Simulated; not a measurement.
# SnH3O3F: results and run times by method

SnH3O3F (SMILES [OH][Sn]([OH])([OH])[F]) has 8 atoms, and is taken here as neutral and with spin multiplicity 1. A run at the CCSD(T)/def2-TZVPP level (216 basis functions) finished in 5.0 min, on 4 threads of an Arm Neoverse N1. Every run below took under ten minutes.

Neighbour distances: Sn–F 1.91 Å, Sn–O 1.93 to 1.94 Å, O–H 0.96 Å. Single points, computed with an electronic-structure code. Settings: core potential. Hardware for each run: 4 threads of an Arm Neoverse N1.

| Method | Basis | Energy (hartree) | Correlation energy (hartree) | HOMO–LUMO gap (eV) | Dipole (D) | Wall time | Notes |
| --- | --- | --- | --- | --- | --- | --- | --- |
| BLYP-D4 | def2-TZVPP (216 functions) | −541.78639 | – | 4.59 | – | 2.6 s |  |
| revPBE-D4 | def2-TZVPP (216 functions) | −541.81559 | – | 4.74 | – | 2.6 s |  |
| B97M-V | def2-TZVPP (216 functions) | −541.76084 | – | 5.37 | – | 11 s |  |
| r²SCAN-D4 | def2-TZVPP (216 functions) | −541.80082 | – | 5.37 | 1.46 | 6.5 s | also forces |
| HSE06-D4 | def2-TZVPP (216 functions) | −541.52243 | – | 6.67 | – | 4.2 s |  |
| LC-ωPBE | def2-TZVPP (216 functions) | −541.72058 | – | 12.72 | – | 3.3 s |  |
| PBE0-D4 | def2-TZVPP (216 functions) | −541.53801 | – | 7.45 | – | 3.8 s |  |
| PBE-QIDH | def2-TZVPP (216 functions) | −541.30113 | – | – | – | 7.5 s | 8 frozen orbitals |
| MP2 | def2-QZVPP (400 functions) | −540.98500 | −1.59891 | – | – | 22 s | 8 frozen orbitals |
| RPA@PBE | def2-TZVPP (216 functions) | −541.19187 | −1.90709 | – | – | 8.5 s | 8 frozen orbitals |
| CCSD(T) | def2-TZVPP (216 functions) | −540.70117 | −1.33504 | – | – | 5.0 min | 8 frozen orbitals |

On like hardware and at like settings, PBE-QIDH/def2-TZVPP took about 2.9 times as long as BLYP-D4/def2-TZVPP, RPA@PBE/def2-TZVPP about 3.3 times and CCSD(T)/def2-TZVPP about 110 times. No ratio to BLYP-D4/def2-TZVPP is drawn for r²SCAN-D4/def2-TZVPP or MP2/def2-QZVPP, since the runs differ in settings.

The CCSD(T)/def2-TZVPP run was launched with `dft run in.yaml --threads 4 --pin off --events-out ev --progress --plain --max-ram 10444MiB`.

Times are wall-clock times, each measured once on a host shared with other jobs, which makes it rough. The program was a development build of December 2026, and later builds may differ in speed. Unless noted, its times include a search for a lower state from other starts. Results belong to these settings; their convergence is not shown here.
